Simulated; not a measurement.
# What PBE and PBE0 cost for Li8

Li8 has 8 atoms, and is taken here as neutral and with spin multiplicity 3, which need not be its ground state. A run at the PBE0/def2-TZVP level (112 basis functions) took 6.0 s, on 4 threads of an Arm Neoverse V1. Every run below took under a minute.

Neighbour distances: Li–Li 2.65 to 3.20 Å. Single points, computed with an electronic-structure code. Settings: def2-TZVP (112 functions); unrestricted; no search from other starts. Hardware for each run: 4 threads of an Arm Neoverse V1.

| Method | Energy (hartree) | Wall time | Notes |
| --- | --- | --- | --- |
| PBE | −59.94858 | 4.6 s | started from an earlier run |
| r²SCAN | −60.08252 | 12 s | started from an earlier run |
| PBE0 | −59.97940 | 6.0 s |  |

No ratio to PBE is drawn for r²SCAN or PBE0, because of different settings or a start from an earlier run.

The PBE0 run was launched with `dft run in.yaml --threads 4 --pin off --events-out ev --progress --plain --max-ram 3916MiB`.

Times are wall-clock times, each measured once on a host shared with other jobs, which makes it rough. The program was a development build of December 2026, and later builds may differ in speed. Results belong to these settings; their convergence is not shown here.
